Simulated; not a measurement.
# Si128C128O: results and run times by method

The system is a supercell of composition Si128C128O with a charge of −1 per cell. A run at the HSE06 level (257 atoms, 1×1×1 shifted k mesh) finished in 6.5 min, on one NVIDIA GB200 GPU and 8 threads of an Arm Neoverse V2. Every run below took under ten minutes.

Cell: 257 atoms, edges of 12.312, 10.663 and 20.152 Å, angles of 90°, 10.29 Å³ per atom. Single point with forces, populations and analysis of states, run with an electronic-structure code. Settings: plane waves to 420 eV with PAW; a 1×1×1 shifted k mesh; spin-polarised; symmetry off. HSE06 took 6.5 min on one NVIDIA GB200 GPU and 8 threads of an Arm Neoverse V2. Result: gap 0.21 eV, largest force 0.310 eV/Å, net moment 1.00 μB.

At one k point in this cell, the results of HSE06 may be off.

Starting cell: 257 atoms, edges of 12.312, 10.663 and 20.152 Å, angles of 90°, 10.29 Å³ per atom. Its atoms' positions may differ from those above. Relaxation of the atoms, computed with an electronic-structure code. Further output: populations. Settings: plane waves to 420 eV with PAW; a 1×1×1 shifted k mesh; spin-polarised; symmetry off. PBEsol took 54 s on one NVIDIA GB200 GPU and 8 threads of an Arm Neoverse V2. Result: gap 0.05 eV, net moment 0.87 μB.

The HSE06 run was launched with `dft run in.yaml --threads 8 --pin off --max-ram 118750MiB --runs-dir r --events-out ev --progress --plain --backend cuda --devices 0, --max-vram 170GiB`.

Each time is the wall time of a single run on a host shared with other jobs, which makes it rough. Other jobs may have used the GPU too. The times of the program are those of a development build of December 2026. With spin, its times can include a search for a lower state. Gaps lie between the cell's highest filled and lowest empty level on the k mesh. The results hold for the settings shown, and need not be converged.
